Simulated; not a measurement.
# What PBE0 and BCCD(T) cost for GaSi2H7

GaSi2H7 has 10 atoms, and is taken here with a charge of −1 and with spin multiplicity 2. A run at the BCCD(T)/def2-SVP level (103 basis functions) took 4.9 min, on 2 threads of an Arm Neoverse V2. Every run below took under ten minutes.

Neighbour distances: Ga–Si 2.41 Å, Si–Si 2.34 Å, Ga–H 1.57 Å, Si–H 1.49 Å. Single point, computed with an electronic-structure code. Settings: def2-SVP (103 functions); unrestricted. BCCD(T) (no frozen orbitals) took 4.9 min on 2 threads of an Arm Neoverse V2. Result: energy −2505.28347 hartree, correlation energy −0.55292 hartree.

Another geometry was used too. Neighbour distances: Ga–Si 2.40 Å, Si–Si 2.35 Å, Ga–H 1.57 Å, Si–H 1.50 Å. Single point, computed with an electronic-structure code. Settings: def2-TZVPD (203 functions); unrestricted; no search from other starts. PBE0 took 7.2 s on 2 threads of an AMD EPYC 7R43 (Zen 3). Result: energy −2507.56166 hartree.

The BCCD(T)/def2-SVP run was launched with `dft run in.yaml --threads 2 --pin off --events-out ev --progress --plain --max-ram 4352MiB`.

Each time is the wall time of a single run on a host shared with other jobs, which makes it rough. The program was a development build of December 2026, and later builds may differ in speed. Unless noted, its times include a search for a lower state from other starts. The results hold for the settings shown, and need not be converged.
